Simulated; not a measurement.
# Pb4Te3Se: results and run times by method

The system is a crystal of composition Pb4Te3Se. A run at the HSE06 level (8 atoms, 6×6×4 k mesh) finished in 1.9 h, on 4 threads of an Intel Xeon at 2.7 GHz.

Starting cell: 8 atoms, space group C2/m, edges of 4.562, 7.902 and 7.902 Å, angles of 99.6°, 90° and 106.8°, 33.57 Å³ per atom. Relaxations of cell and atoms, run with an electronic-structure code. Settings: a 6×6×4 k mesh; no spin polarisation.

| Method | Basis | Relaxed volume (Å³/atom) | Gap (eV) | Wall time | Hardware | Notes |
| --- | --- | --- | --- | --- | --- | --- |
| LDA | PAW, 420 eV | 31.15 | 0.45 | 83 s | 4 threads, Intel Xeon 6975P-C (Granite Rapids) |  |
| PBEsol | PAW, 420 eV | 32.08 | 0.54 | 1.9 min | 4 threads, Intel Xeon at 2.7 GHz | also fields on a grid |
| r²SCAN | PAW, 500 eV | 33.44 | 0.99 | 2.8 min | 4 threads, Intel Xeon at 2.7 GHz | also fields on a grid |

No ratio to LDA is drawn for r²SCAN, since the runs differ in hardware and settings.

Another cell: 8 atoms, space group C2/m, edges of 4.495, 7.786 and 7.777 Å, angles of 99.5°, 90° and 106.8°, 32.08 Å³ per atom. Single points with forces, stress and bands on a path, computed with an electronic-structure code. Settings: plane waves to 420 eV with PAW; no spin polarisation. Hardware for each run: 4 threads of an Intel Xeon at 2.7 GHz.

| Method | k mesh | Gap (eV) | Pressure (GPa) | Largest force (eV/Å) | Wall time | Notes |
| --- | --- | --- | --- | --- | --- | --- |
| PBEsol | 8×8×6 | 0.54 | 0.0 | 0.001 | 61 s | also fields on a grid |
| HSE06 | 6×6×4 | 0.99 | 1.6 | 0.023 | 1.9 h |  |

No cost ratio is given, since the runs differ in settings.

The HSE06 run was launched with `dft run input.yaml --threads 4 --pin off --max-ram 10240MiB --backend cpu --events-out ev --progress --plain --runs-dir out`.

Times are wall-clock times, each measured once on a host shared with other jobs, which makes it rough. The times of the program are those of a development build of December 2026. Gaps are read on the k mesh, which can miss the band edges. The results hold for the settings shown, and need not be converged.
